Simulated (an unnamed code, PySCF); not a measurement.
The cost of calculations on C3H14BNSi

C3H14BNSi (SMILES C[BH2-][N+](C)(C)[SiH3]) has 20 atoms, and is taken here as neutral and with spin multiplicity 1.

Neighbour distances include: Si–N 1.80 Å, C–N 1.46 Å, B–N 1.68 Å, B–C 1.62 Å. Single points, run with the unnamed code. Each run used 4 threads of an Arm Neoverse V1.

Method     Basis                     Energy (hartree)  Wall time  Notes
r²SCAN-D4  def2-SVP (158 functions)  −491.44161        2.5 s      no search from other starts
HF         STO-3G (48 functions)     −484.13032        0.22 s

No cost ratio is given, since the runs differ in settings.

Neighbour distances include: Si–N 1.80 Å, C–N 1.46 Å, B–N 1.68 Å, B–C 1.62 Å. NMR calculation with field gradients, run with PySCF 2.14.0 (with in-house routines). Settings: pcSseg-1 (179 functions); density fitting; PBE0. Result: mean C shielding 154.2 ppm, mean H shielding 29.38 ppm, HOMO–LUMO gap 7.43 eV.

The r²SCAN-D4/def2-SVP run was launched with:
    dft run input.yaml --threads 4 --pin off --max-ram 7830MiB --events-out events.jsonl --progress --plain --runs-dir runs

Each time is the wall time of a single run on a shared host, where other jobs can slow it. The unnamed code was a development build of December 2026, and later builds may differ in speed. Unless noted, its times include a search for a lower state from other starts. Results belong to these settings; their convergence is not shown here.
